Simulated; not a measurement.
C2H9B5 at 7 levels of theory: results, times and hardware

C2H9B5 has 16 atoms, and is taken here with a charge of −2 and with spin multiplicity 1. A run at the RPA@PBE/def2-TZVPD level (340 basis functions) needed 17 s, on 4 threads of an Arm Neoverse V2, building on an earlier run.

Neighbour distances include: C–C 1.54 Å, B–C 1.61 Å, B–B 1.68 to 1.84 Å, C–H 1.10 to 1.11 Å. Single points, run with an electronic-structure code. Settings: def2-TZVPD (340 functions); no search from other starts; started from an earlier run. Each run used 4 threads of an Arm Neoverse V2.

Method     Energy (hartree)  Correlation energy (hartree)  HOMO–LUMO gap (eV)  Wall time  Notes
LDA        −203.67287        –                             0.86                3.0 s
revPBE-D4  −205.83553        –                             0.71                5.5 s
r²SCAN-D4  −205.70859        –                             1.16                9.5 s
PBE0-D4    −205.57590        –                             1.92                8.0 s
ωB97M-V    −205.70990        –                             4.41                27 s
MP2        −205.18355        −0.94797                      –                   9.0 s      7 frozen orbitals
RPA@PBE    −205.75827        −1.58082                      –                   17 s       7 frozen orbitals

No ratio to LDA is drawn for the higher levels, because of a start from an earlier run. The highest filled level lies above zero in at least one run, where the extra charge is then held only by the finite basis.

The RPA@PBE run was launched with:
    dft run in.yaml --threads 4 --pin off --events-out ev --progress --plain --max-ram 4787MiB

Each time is the wall time of a single run on a host shared with other jobs, which makes it rough. The program was a development build of December 2026, and later builds may differ in speed. Results belong to these settings; their convergence is not shown here.
